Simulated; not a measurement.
LiSbO2 at 6 levels of theory: results, times and hardware

The system is a crystal of composition LiSbO2. A run at the G₀W₀@PBE level (4 atoms, 4×4×4 k mesh) took 3.7 min, on 2 threads of an Arm Neoverse V2. Every run below took under five minutes.

Cell: 4 atoms, space group R-3m, edges of 5.398 Å, angles of 37.7°, 13.22 Å³ per atom. Single points with forces, stress and bands on a path, computed with an electronic-structure code. Settings: no spin polarisation. Each run used 4 threads of an Arm Neoverse V1.

Method  Basis        k mesh  Gap (eV)  Pressure (GPa)  Largest force (eV/Å)  Wall time
PBE     PAW, 420 eV  8×8×8   0.25      −1.8            0.193                 1.3 s
r²SCAN  PAW, 500 eV  8×8×8   0.44      −4.8            0.003                 3.3 s
HSE06   PAW, 420 eV  6×6×6   1.06      −6.1            0.215                 77 s

No ratio to PBE is drawn for r²SCAN or HSE06, since the runs differ in settings.

Another cell: 4 atoms, space group R-3m, edges of 5.530 Å, angles of 35.3°, 12.62 Å³ per atom. Single points, computed with an electronic-structure code. Settings: plane waves to 420 eV with PAW; a 4×4×4 k mesh; no spin polarisation. Each run used 2 threads of an Arm Neoverse V2.

Method      Gap (eV)  Wall time  Notes
G₀W₀@HSE06  1.45      2.1 min    189 empty bands; screening to 140 eV; contour deformation
G₀W₀@LDA    1.12      60 s       189 empty bands; screening to 140 eV; contour deformation
G₀W₀@PBE    1.12      3.7 min    348 empty bands; screening to 210 eV; contour deformation

The 1.45 eV of G₀W₀@HSE06 is a quasiparticle gap; its starting point has 1.31 eV.

The G₀W₀@PBE run was launched with:
    dft run input.yaml --threads 2 --pin off --max-ram 3686MiB --backend cpu --events-out ev --progress --plain --runs-dir out

Each time is the wall time of a single run on a shared host, where other jobs can slow it. The program was a development build of December 2026, and later builds may differ in speed. Gaps are read on the k mesh, which can miss the band edges. Results belong to these settings; their convergence is not shown here.
